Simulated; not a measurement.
# How long does CCSD(T) take for GeSi3H10S?

GeSi3H10S (SMILES S[SiH2][SiH2][SiH2][GeH3]) has 15 atoms, and is taken here as neutral and with spin multiplicity 1. A run at the CCSD(T)/def2-SVP level (154 basis functions) took 36 s, on 2 threads of an Intel Xeon at 2.7 GHz. Every run below took under a minute.

Neighbour distances include: Ge–Si 2.40 Å, Si–S 2.18 Å, Si–Si 2.35 Å, Ge–H 1.54 to 1.55 Å. Single points, run with an electronic-structure code. Each run used 2 threads of an Intel Xeon at 2.7 GHz.
- MP2 (def2-TZVPP, 356 functions; 29 frozen orbitals): 22 s; energy −3346.40806 hartree, correlation energy −0.82253 hartree
- CCSD(T) (def2-SVP, 154 functions; 29 frozen orbitals): 36 s; energy −3345.65482 hartree, correlation energy −0.77925 hartree

No cost ratio is given, since the runs differ in settings.

Another geometry was used too. Neighbour distances include: Ge–Si 2.34 Å, Si–S 2.17 Å, Si–Si 2.32 to 2.33 Å, Ge–H 1.49 to 1.50 Å. Single point, computed with an electronic-structure code. Settings: def2-SVP (154 functions); no search from other starts. r²SCAN-D4 took 3.3 s on 2 threads of an Intel Xeon at 2.7 GHz. Result: energy −3348.92790 hartree, HOMO–LUMO gap 4.88 eV.

The CCSD(T)/def2-SVP run was launched with `dft run input.yaml --threads 2 --pin off --max-ram 5220MiB --events-out events.jsonl --progress --plain --runs-dir runs`.

Each time is the wall time of a single run on a host shared with other jobs, which makes it rough. The program was a development build of December 2026, and later builds may differ in speed. Unless noted, its times include a search for a lower state from other starts. The results hold for the settings shown, and need not be converged.
